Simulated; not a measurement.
# CH2AlFO: results and run times by method

CH2AlFO (SMILES O[CH][Al+][F]) has 6 atoms, and is taken here with a charge of +1 and with spin multiplicity 2. A run at the r²SCAN-D4/def2-SVP level (70 basis functions) took 2.5 s, on 1 thread of an Intel Xeon at 2.7 GHz. Every run below took under ten seconds.

Neighbour distances include: Al–F 1.62 Å, Al–C 2.03 Å, C–O 1.29 Å, O–H 0.98 Å. Single points, run with an electronic-structure code. Settings: unrestricted. Each run used 1 thread of an Intel Xeon at 2.7 GHz.
- r²SCAN-D4 (def2-SVP, 70 functions; no search from other starts): 2.5 s; energy −456.13232 hartree
- HF (STO-3G, 26 functions): 0.18 s; energy −449.25796 hartree

No ratio is drawn from the two times, since the runs differ in settings.

The r²SCAN-D4/def2-SVP run was launched with `dft run input.yaml --threads 1 --pin off --max-ram 2610MiB --events-out events.jsonl --progress --plain --runs-dir runs`.

Each time is the wall time of a single run on a host shared with other jobs, which makes it rough. The times of the program are those of a development build of December 2026. Unless noted, its times include a search for a lower state from other starts. Results belong to these settings; their convergence is not shown here.
